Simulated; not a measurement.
# Ba4S5 at 5 levels of theory: results, times and hardware

Ba4S5 has 9 atoms, and is taken here with a charge of −1 and with spin multiplicity 2. A run at the MP2/def2-SVPD level (267 basis functions) took 20 s, on 4 threads of an Arm Neoverse V2, building on an earlier run. Every run below took under five minutes.

Neighbour distances: Ba–Ba 3.86 to 4.32 Å, Ba–S 2.86 to 3.11 Å. Single points, computed with an electronic-structure code. Settings: unrestricted; no search from other starts; core potential; started from an earlier run. Hardware for each run: 4 threads of an Arm Neoverse V2.

| Method | Basis | Energy (hartree) | Correlation energy (hartree) | Wall time | Notes |
| --- | --- | --- | --- | --- | --- |
| PBE-D4 | def2-TZVPD (390 functions) | −2092.85823 | – | 30 s | also forces |
| r²SCAN-D4 | def2-TZVPD (390 functions) | −2093.54205 | – | 57 s |  |
| PBE0-D4 | def2-TZVPD (390 functions) | −2092.93243 | – | 54 s |  |
| PBE-QIDH | def2-TZVPD (390 functions) | −2092.20143 | – | 88 s | 25 frozen orbitals |
| MP2 | def2-SVPD (267 functions) | −2089.28010 | −1.25083 | 20 s | 25 frozen orbitals |

No ratio to PBE-D4/def2-TZVPD is drawn for the higher levels, since the runs differ in settings.

The MP2/def2-SVPD run was launched with `dft run in.yaml --threads 4 --pin off --events-out ev --progress --plain --max-ram 6963MiB`.

Times are wall-clock times, each measured once on a host shared with other jobs, which makes it rough. The program was a development build of December 2026, and later builds may differ in speed. Results belong to these settings; their convergence is not shown here.
